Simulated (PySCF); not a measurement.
# How long does B3LYP take for C6H14P?

C6H14P (SMILES CCC1C[PH+]1CC) has 21 atoms, and is taken here with a charge of +1 and with spin multiplicity 1. An NMR calculation at the B3LYP/pcSseg-1 level (196 basis functions) finished in 37 s in PySCF, on 1 thread of an Intel Xeon Platinum 8488C (Sapphire Rapids). Every run below took under a minute.

Neighbour distances: C–P 1.80 to 1.82 Å, C–C 1.51 to 1.52 Å, P–H 1.41 Å, C–H 1.10 Å. NMR calculations, run with PySCF 2.14.0 (with in-house routines). Settings: pcSseg-1 (196 functions); density fitting. Hardware for each run: 1 thread of an Intel Xeon Platinum 8488C (Sapphire Rapids).
- B3LYP: 37 s; mean C shielding 160.2 ppm, mean H shielding 29.31 ppm, HOMO–LUMO gap 7.85 eV
- PBE0 (continuum solvent, chloroform): 41 s; mean C shielding 166.7 ppm, mean H shielding 29.22 ppm, HOMO–LUMO gap 8.36 eV

No ratio is drawn from the two times, since the runs differ in settings.

Each time is the wall time of a single run on a host shared with other jobs, which makes it rough. The results hold for the settings shown, and need not be converged.
